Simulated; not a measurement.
# CH3Cl2Si: results and run times by method

CH3Cl2Si has 7 atoms, and is taken here with a charge of +1 and with spin multiplicity 1. A run at the CCSD(T)/def2-TZVPP level (199 basis functions) needed 61 s, on 2 threads of an Arm Neoverse V2. Every run below took under five minutes.

Neighbour distances: C–Cl 1.68 to 1.79 Å, Si–C 1.73 Å, Cl–H 1.31 Å, Si–H 1.47 Å. Single points, computed with an electronic-structure code. Settings: def2-TZVPP (199 functions). Each one ran with 2 threads of an Arm Neoverse V2.
- PBE-D4: 2.2 s; energy −1248.88322 hartree
- r²SCAN-D4: 4.9 s; energy −1249.33647 hartree
- B3LYP-D4: 3.2 s; energy −1249.50665 hartree
- PBE0-D4: 3.5 s; energy −1248.97892 hartree, HOMO–LUMO gap 4.86 eV
- ωB97M-V: 10 s; energy −1249.35773 hartree
- CCSD(T) (16 frozen orbitals): 61 s; energy −1247.93266 hartree, correlation energy −0.74030 hartree

With matching settings and hardware, r²SCAN-D4 took about 2.2 times as long as PBE-D4, ωB97M-V about 4.4 times and CCSD(T) about 27 times.

The CCSD(T) run was launched with `dft run in.yaml --threads 2 --pin off --events-out ev --progress --plain --max-ram 4352MiB`.

Times are wall-clock times, each measured once on a host shared with other jobs, which makes it rough. The program was a development build of December 2026, and later builds may differ in speed. Unless noted, its times include a search for a lower state from other starts. Results belong to these settings; their convergence is not shown here.
